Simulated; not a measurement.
# How long does r²SCAN take for C4H7FOS?

C4H7FOS (SMILES COC1SCC1F) has 14 atoms, and is taken here as neutral and with spin multiplicity 1. A run at the r²SCAN-D4/def2-SVP level (137 basis functions) needed 1.8 s, on 4 threads of an Arm Neoverse V1. Every run below took under ten seconds.

Neighbour distances include: C–S 1.83 Å, C–F 1.37 Å, C–O 1.38 to 1.41 Å, C–C 1.52 to 1.55 Å. Single points, computed with an electronic-structure code. Each run used 4 threads of an Arm Neoverse V1.

| Method | Basis | Energy (hartree) | Wall time | Notes |
| --- | --- | --- | --- | --- |
| r²SCAN-D4 | def2-SVP (137 functions) | −729.27454 | 1.8 s | no search from other starts |
| HF | STO-3G (46 functions) | −718.74295 | 0.20 s |  |

No ratio is drawn from the two times, since the runs differ in settings.

The r²SCAN-D4/def2-SVP run was launched with `dft run input.yaml --threads 4 --pin off --max-ram 7830MiB --events-out events.jsonl --progress --plain --runs-dir runs`.

Each time is the wall time of a single run on a shared host, where other jobs can slow it. The program was a development build of December 2026, and later builds may differ in speed. Unless noted, its times include a search for a lower state from other starts. Results belong to these settings; their convergence is not shown here.
